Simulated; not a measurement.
# The cost of calculations on C2H5BeF

C2H5BeF has 9 atoms, and is taken here as neutral and with spin multiplicity 1. A run at the r²SCAN-D4/def2-SVP level (76 basis functions) needed 1.7 s, on 1 thread of an Arm Neoverse V1.

Neighbour distances: Be–F 1.40 Å, C–C 1.33 Å, C–H 1.08 Å, Be–H 1.28 Å. No bond of normal length joins C2H4 and BeHF, which come within 2.23 Å. Single points, run with an electronic-structure code. Each run used 1 thread of an Arm Neoverse V1.

| Method | Basis | Energy (hartree) | Wall time | Notes |
| --- | --- | --- | --- | --- |
| r²SCAN-D4 | def2-SVP (76 functions) | −193.57252 | 1.7 s | no search from other starts |
| HF | STO-3G (25 functions) | −190.19671 | 0.20 s |  |

No ratio is drawn from the two times, since the runs differ in settings.

The r²SCAN-D4/def2-SVP run was launched with `dft run input.yaml --threads 1 --pin off --max-ram 2610MiB --events-out events.jsonl --progress --plain --runs-dir runs`.

Times are wall-clock times, each measured once on a host shared with other jobs, which makes it rough. The program was a development build of December 2026, and later builds may differ in speed. Unless noted, its times include a search for a lower state from other starts. The results hold for the settings shown, and need not be converged.
